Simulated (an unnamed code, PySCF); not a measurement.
Timings for GeHI: PBE, CCSD(T) and more

GeHI (SMILES [GeH][I]) has 3 atoms, and is taken here as neutral and with spin multiplicity 1. A geometry optimisation at the CCSD(T)/def2-TZVPP level (112 basis functions) finished in 51 s in the unnamed code, on 8 threads of an AMD EPYC 9R45 (Zen 5).

Neighbour distances at the start: Ge–I 2.54 Å, Ge–H 1.60 Å. Geometry optimisations, computed with the unnamed code. Settings: def2-TZVPP (112 functions); core potential.

Method     Energy (hartree)  Correlation energy (hartree)  Dipole (D)  Wall time  Hardware                                                 Notes
PBE-D4     −2375.00056       –                             1.31        19 s       2 threads, Intel Xeon at 2.5 GHz (Skylake/Cascade Lake)
r²SCAN-D4  −2375.42722       –                             1.26        24 s       2 threads, Intel Xeon at 2.5 GHz (Skylake/Cascade Lake)
B3LYP-D4   −2375.47432       –                             1.60        23 s       2 threads, Intel Xeon at 2.5 GHz (Skylake/Cascade Lake)
B2PLYP     −2374.78732       –                             –           71 s       2 threads, Intel Xeon at 2.5 GHz (Skylake/Cascade Lake)  13 frozen orbitals
MP2        −2373.34996       −0.72463                      –           46 s       2 threads, Intel Xeon at 2.5 GHz (Skylake/Cascade Lake)  13 frozen orbitals
CCSD(T)    −2373.34849       −0.72279                      –           51 s       8 threads, AMD EPYC 9R45 (Zen 5)                         13 frozen orbitals

No ratio to PBE-D4 is drawn for the higher levels, because of different hardware or settings or possibly different numbers of steps.

Neighbour distances: Ge–I 2.54 Å, Ge–H 1.60 Å. Single points, computed with PySCF 2.14.0. Settings: def2-TZVPP (112 functions); density fitting; core potential.

Method     Energy (hartree)  Correlation energy (hartree)  HOMO–LUMO gap (eV)  Dipole (D)  Notes
PBE-D4     −2375.00044       –                             1.91                1.21
r²SCAN-D4  −2375.42720       –                             2.22                1.26
B3LYP-D4   −2375.47421       –                             3.29                1.45
PBE-QIDH   −2374.45733       –                             –                   –           18 frozen orbitals
MP2        −2373.34963       −0.72402                      –                   –           13 frozen orbitals
CCSD(T)    −2373.34835       −0.72274                      –                   –           13 frozen orbitals

MP2 gives 100 % of the correlation energy of CCSD(T).

The CCSD(T) (unnamed code) run was launched with:
    dft run input.yaml --threads 8 --pin off --max-ram 22528MiB --backend cpu --events-out ev --progress --plain --runs-dir out

Each time is the wall time of a single run on a host shared with other jobs, which makes it rough. The unnamed code was a development build of December 2026, and later builds may differ in speed. Unless noted, its times include a search for a lower state from other starts. Results belong to these settings; their convergence is not shown here.
